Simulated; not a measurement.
# The cost of calculations on C2B7

C2B7 has 9 atoms, and is taken here with a charge of −1 and with spin multiplicity 1. A run at the CCSD(T)/def2-SVPD level (180 basis functions) took 44 s, on 4 threads of an Arm Neoverse V2, building on an earlier run.

Neighbour distances: B–C 1.40 to 1.65 Å, B–B 1.54 to 1.96 Å. Single points, computed with an electronic-structure code. Settings: no search from other starts; started from an earlier run. Hardware for each run: 4 threads of an Arm Neoverse V2.

| Method | Basis | Energy (hartree) | Correlation energy (hartree) | HOMO–LUMO gap (eV) | Wall time | Notes |
| --- | --- | --- | --- | --- | --- | --- |
| PBE-D4 | def2-TZVPD (333 functions) | −249.72159 | – | 1.82 | 4.9 s | also forces |
| r²SCAN-D4 | def2-TZVPD (333 functions) | −249.92217 | – | 2.05 | 8.5 s |  |
| HF | def2-TZVPD (333 functions) | −248.34009 | – | 6.57 | 11 s |  |
| HSE06-D4 | def2-TZVPD (333 functions) | −249.72579 | – | 2.55 | 6.5 s |  |
| PBE0-D4 | def2-TZVPD (333 functions) | −249.74196 | – | 3.30 | 7.5 s |  |
| PBE-QIDH | def2-TZVPD (333 functions) | −249.67231 | – | – | 14 s | 9 frozen orbitals |
| MP2 | def2-TZVPD (333 functions) | −249.33333 | −0.99323 | – | 8.0 s | 9 frozen orbitals |
| CCSD(T) | def2-SVPD (180 functions) | −249.02210 | −0.93987 | – | 44 s | 9 frozen orbitals |

No ratio to PBE-D4/def2-TZVPD is drawn for the higher levels, since the runs differ in settings.

The CCSD(T)/def2-SVPD run was launched with `dft run in.yaml --threads 4 --pin off --events-out ev --progress --plain --max-ram 4787MiB`.

Times are wall-clock times, each measured once on a shared host, where other jobs can slow it. The times of the program are those of a development build of December 2026. The results hold for the settings shown, and need not be converged.
